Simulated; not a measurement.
# What r²SCAN and CCSD(T) cost for C5H7N3S

C5H7N3S (SMILES CSc1ncnnc1C) has 16 atoms, and is taken here as neutral and with spin multiplicity 1. A run at the CCSD(T)/def2-SVP level (165 basis functions) needed 84 s, on 4 threads of an Arm Neoverse V1.

Neighbour distances include: C–S 1.76 to 1.82 Å, N–N 1.34 Å, C–N 1.33 to 1.35 Å, C–C 1.43 to 1.50 Å. Single points, computed with an electronic-structure code. Hardware for each run: 4 threads of an Arm Neoverse V1.

| Method | Basis | Energy (hartree) | Correlation energy (hartree) | Wall time | Notes |
| --- | --- | --- | --- | --- | --- |
| MP2 | def2-TZVPP (388 functions) | −755.97078 | −1.58595 | 19 s | 13 frozen orbitals |
| CCSD(T) | def2-SVP (165 functions) | −755.23915 | −1.39806 | 84 s | 13 frozen orbitals |

No cost ratio is given, since the runs differ in settings.

Another geometry was used too. Neighbour distances include: C–S 1.74 to 1.81 Å, N–N 1.31 Å, C–N 1.31 to 1.33 Å, C–C 1.42 to 1.49 Å. Single point, run with an electronic-structure code. Settings: def2-SVP (165 functions); no search from other starts. r²SCAN-D4 took 3.3 s on 4 threads of an Arm Neoverse V1. Result: energy −756.54032 hartree.

The CCSD(T)/def2-SVP run was launched with `dft run input.yaml --threads 4 --pin off --max-ram 7830MiB --events-out events.jsonl --progress --plain --runs-dir runs`.

Each time is the wall time of a single run on a host shared with other jobs, which makes it rough. The program was a development build of December 2026, and later builds may differ in speed. Unless noted, its times include a search for a lower state from other starts. Results belong to these settings; their convergence is not shown here.
